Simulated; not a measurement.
# What HF and r²SCAN cost for CH2AlLiO

CH2AlLiO has 6 atoms, and is taken here as neutral and with spin multiplicity 1. A run at the r²SCAN-D4/def2-SVP level (65 basis functions) needed 3.3 s, on 1 thread of an Intel Xeon at 2.5 GHz (Skylake/Cascade Lake). Every run below took under ten seconds.

Neighbour distances include: Al–O 1.58 Å, Al–C 1.95 Å, Li–Al 3.06 Å, Li–C 1.91 Å. Single points, run with an electronic-structure code. Hardware for each run: 1 thread of an Intel Xeon at 2.5 GHz (Skylake/Cascade Lake).
- r²SCAN-D4 (def2-SVP, 65 functions; no search from other starts): 3.3 s; energy −364.19940 hartree
- HF (STO-3G, 26 functions): 0.53 s; energy −358.64417 hartree

No ratio is drawn from the two times, since the runs differ in settings.

The r²SCAN-D4/def2-SVP run was launched with `dft run input.yaml --threads 1 --pin off --max-ram 2610MiB --events-out events.jsonl --progress --plain --runs-dir runs`.

Each time is the wall time of a single run on a shared host, where other jobs can slow it. The program was a development build of December 2026, and later builds may differ in speed. Unless noted, its times include a search for a lower state from other starts. Results belong to these settings; their convergence is not shown here.
